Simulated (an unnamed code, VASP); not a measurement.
# In2O3 at 6 levels of theory: results, times and hardware

The system is a crystal of composition In2O3. A run at the G₀W₀@PBEsol level (10 atoms, 4×4×4 k mesh) took 9.2 s in the unnamed code, on one NVIDIA H100 GPU and 2 threads of an AMD EPYC 7R13 (Zen 3).

Cell: 10 atoms, space group R-3c, edges of 5.782 Å, angles of 56.7°, 12.61 Å³ per atom. Single points, computed with the unnamed code. Settings: no spin polarisation.

| Method | Basis | k mesh | Gap (eV) | Pressure (GPa) | Largest force (eV/Å) | Wall time | Hardware | Notes |
| --- | --- | --- | --- | --- | --- | --- | --- | --- |
| PBE | PAW, 420 eV | 4×4×4 | 1.31 | 8.4 | 0.126 | 1.6 s | 4 threads, Arm Neoverse V1 | also forces and stress |
| r²SCAN | PAW, 500 eV | 6×6×6 | 1.89 | 2.1 | 0.131 | 21 s | 4 threads, Arm Neoverse V1 | also forces, stress and bands on a path |
| HSE06 | PAW, 420 eV | 4×4×4 | 2.82 | 1.0 | 0.093 | 53 s | 1 × NVIDIA H100 + 2 threads, AMD EPYC 7R13 (Zen 3) | also forces, stress and bands on a path |
| PBE0 | PAW, 420 eV | 4×4×4 | 3.52 | 0.8 | 0.093 | 53 s | 1 × NVIDIA H100 + 2 threads, AMD EPYC 7R13 (Zen 3) | also forces, stress and bands on a path |
| G₀W₀@PBEsol | PAW, 420 eV | 4×4×4 | 2.31 | – | – | 9.2 s | 1 × NVIDIA H100 + 2 threads, AMD EPYC 7R13 (Zen 3) | 244 empty bands; screening to 90 eV; contour deformation |

No ratio to PBE is drawn for the higher levels, since the runs differ in hardware or settings. From PBE to HSE06 the gap goes from 1.31 to 2.82 eV. The 2.31 eV of G₀W₀@PBEsol is a quasiparticle gap; its starting point has 1.21 eV.

Starting cell: 10 atoms, space group R-3c, edges of 5.814 Å, angles of 56.6°, 12.82 Å³ per atom. Relaxations of cell and atoms, computed with VASP 6.6.1. Settings: no spin polarisation. Hardware for each run: 1 MPI rank on an Intel Xeon.

| Method | Basis | k mesh | Relaxed volume (Å³/atom) | Gap (eV) |
| --- | --- | --- | --- | --- |
| LDA | PAW (In_d, O), 600 eV | 9×9×9 | 12.41 | 1.29 |
| r²SCAN | PAW (In_d, O), 660 eV | 6×6×6 | 12.81 | 1.78 |

r²SCAN includes a first relaxation with PBE.

Each step of the r²SCAN (VASP) run was launched with `mpirun -np 1 vasp_std > vasp.out`.

Times are wall-clock times, each measured once on a shared host, where other jobs can slow it. Other jobs may have used the GPU too. The unnamed code was a development build of December 2026, and later builds may differ in speed. Gaps are read on the k mesh, which can miss the band edges. The results hold for the settings shown, and need not be converged.
